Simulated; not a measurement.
# What BLYP and CCSD(T) cost for C2H8ClInO

C2H8ClInO (SMILES [CH3][In-]([CH3])([OH2+])[Cl]) has 13 atoms, and is taken here as neutral and with spin multiplicity 1. A run at the CCSD(T)/def2-TZVPP level (297 basis functions) took 19 min, on 4 threads of an Arm Neoverse V2.

Neighbour distances include: In–Cl 2.44 Å, In–O 2.42 Å, In–C 2.13 to 2.14 Å, O–H 0.96 to 0.97 Å. Single points, run with an electronic-structure code. Settings: core potential. Each run used 4 threads of an Arm Neoverse V2.

| Method | Basis | Energy (hartree) | Correlation energy (hartree) | HOMO–LUMO gap (eV) | Dipole (D) | Wall time | Notes |
| --- | --- | --- | --- | --- | --- | --- | --- |
| BLYP-D4 | def2-TZVPP (297 functions) | −806.64265 | – | 4.90 | – | 3.0 s |  |
| revPBE-D4 | def2-TZVPP (297 functions) | −806.67830 | – | 5.09 | – | 3.0 s |  |
| B97M-V | def2-TZVPP (297 functions) | −806.60277 | – | 5.53 | – | 15 s |  |
| r²SCAN-D4 | def2-TZVPP (297 functions) | −806.69765 | – | 5.84 | 3.65 | 7.5 s | also forces |
| HSE06-D4 | def2-TZVPP (297 functions) | −806.39684 | – | 6.32 | – | 5.5 s |  |
| LC-ωPBE | def2-TZVPP (297 functions) | −806.56094 | – | 11.59 | – | 3.9 s |  |
| PBE0-D4 | def2-TZVPP (297 functions) | −806.41531 | – | 7.07 | – | 4.9 s |  |
| B2PLYP | def2-TZVPP (297 functions) | −806.26884 | – | – | – | 9.0 s | 12 frozen orbitals |
| MP2 | def2-QZVPP (563 functions) | −805.49867 | −1.36164 | – | – | 36 s | 12 frozen orbitals |
| RPA@PBE | def2-TZVPP (297 functions) | −805.79896 | −1.74735 | – | – | 10 s | 12 frozen orbitals |
| CCSD(T) | def2-TZVPP (297 functions) | −805.30565 | −1.19032 | – | – | 19 min | 12 frozen orbitals |

With matching settings and hardware, B2PLYP/def2-TZVPP took about 3.0 times as long as BLYP-D4/def2-TZVPP, RPA@PBE/def2-TZVPP about 3.4 times and CCSD(T)/def2-TZVPP about 390 times. No ratio to BLYP-D4/def2-TZVPP is drawn for r²SCAN-D4/def2-TZVPP or MP2/def2-QZVPP, since the runs differ in settings.

The CCSD(T)/def2-TZVPP run was launched with `dft run in.yaml --threads 4 --pin off --events-out ev --progress --plain --max-ram 11315MiB`.

Each time is the wall time of a single run on a host shared with other jobs, which makes it rough. The times of the program are those of a development build of December 2026. Unless noted, its times include a search for a lower state from other starts. The results hold for the settings shown, and need not be converged.
